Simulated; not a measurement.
# Timings for C3H5BrClF: r²SCAN, CCSD(T) and more

C3H5BrClF (SMILES CCC(F)(Cl)Br) has 11 atoms, and is taken here as neutral and with spin multiplicity 1. A run at the CCSD(T)/def2-SVP level (131 basis functions) finished in 19 s, on 4 threads of an Arm Neoverse V1. Every run below took under a minute.

Neighbour distances include: C–Br 1.98 Å, C–Cl 1.79 Å, C–F 1.35 Å, C–C 1.51 to 1.52 Å. Single points, computed with an electronic-structure code. Each run used 4 threads of an Arm Neoverse V1.
- MP2 (def2-TZVPP, 284 functions; 18 frozen orbitals): 6.3 s; energy −3249.19443 hartree, correlation energy −1.23606 hartree
- CCSD(T) (def2-SVP, 131 functions; 18 frozen orbitals): 19 s; energy −3248.28028 hartree, correlation energy −1.05223 hartree

No ratio is drawn from the two times, since the runs differ in settings.

Another geometry was used too. Neighbour distances include: C–Br 1.97 Å, C–Cl 1.78 Å, C–F 1.35 Å, C–C 1.52 Å. Single point, run with an electronic-structure code. Settings: def2-SVP (131 functions); no search from other starts. r²SCAN-D4 took 1.5 s on 4 threads of an Arm Neoverse V1. Result: energy −3250.75986 hartree.

The CCSD(T)/def2-SVP run was launched with `dft run input.yaml --threads 4 --pin off --max-ram 7830MiB --events-out events.jsonl --progress --plain --runs-dir runs`.

Times are wall-clock times, each measured once on a shared host, where other jobs can slow it. The times of the program are those of a development build of December 2026. Unless noted, its times include a search for a lower state from other starts. Results belong to these settings; their convergence is not shown here.
